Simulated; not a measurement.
# How long does CCSD(T) take for CH7BrSn?

CH7BrSn has 10 atoms, and is taken here as neutral and with spin multiplicity 1. A run at the CCSD(T)/def2-TZVPP level (227 basis functions) finished in 87 s, on 8 threads of a virtual AMD Turin. Every run below took under five minutes.

Neighbour distances include: Sn–Br 3.13 Å, Sn–C 2.34 Å, Sn–H 1.69 to 1.72 Å, Br–H 1.83 Å. The geometry comes from a search for a transition state. Single points, computed with an electronic-structure code. Settings: core potential. Hardware for each run: 8 threads of a virtual AMD Turin.

| Method | Basis | Energy (hartree) | Correlation energy (hartree) | HOMO–LUMO gap (eV) | Wall time | Notes |
| --- | --- | --- | --- | --- | --- | --- |
| BLYP-D4 | def2-TZVPP (227 functions) | −2830.66617 | – | – | 2.0 s |  |
| PBE-D4 | def2-TZVPP (227 functions) | −2830.26957 | – | – | 2.1 s |  |
| B97M-V | def2-TZVPP (227 functions) | −2830.26417 | – | – | 4.9 s |  |
| r²SCAN-D4 | def2-TZVPP (227 functions) | −2830.76206 | – | – | 2.6 s |  |
| B3LYP-D4 | def2-TZVPP (227 functions) | −2830.84241 | – | – | 2.5 s |  |
| PBE0-D4 | def2-TZVPP (227 functions) | −2830.37900 | – | 5.52 | 2.9 s |  |
| ωB97M-V | def2-TZVPP (227 functions) | −2830.47836 | – | – | 5.0 s |  |
| PBE-QIDH | def2-TZVPP (227 functions) | −2829.86208 | – | – | 4.7 s | 14 frozen orbitals |
| MP2 | def2-QZVPP (438 functions) | −2829.07285 | −1.38089 | – | 14 s | 14 frozen orbitals |
| RPA@PBE | def2-TZVPP (227 functions) | −2828.89360 | −1.30793 | – | 4.8 s | 14 frozen orbitals |
| CCSD(T) | def2-TZVPP (227 functions) | −2828.53136 | −0.89328 | – | 87 s | 14 frozen orbitals |

With matching settings and hardware, PBE-QIDH/def2-TZVPP took about 2.3 times as long as PBE-D4/def2-TZVPP, RPA@PBE/def2-TZVPP about 2.3 times and CCSD(T)/def2-TZVPP about 42 times. No ratio to PBE-D4/def2-TZVPP is drawn for MP2/def2-QZVPP, since the runs differ in settings.

The CCSD(T)/def2-TZVPP run was launched with `dft run in.yaml --threads 8 --pin off --events-out ev --progress --plain --max-ram 19148MiB`.

Times are wall-clock times, each measured once on a shared host, where other jobs can slow it. The program was a development build of December 2026, and later builds may differ in speed. Unless noted, its times include a search for a lower state from other starts. The results hold for the settings shown, and need not be converged.
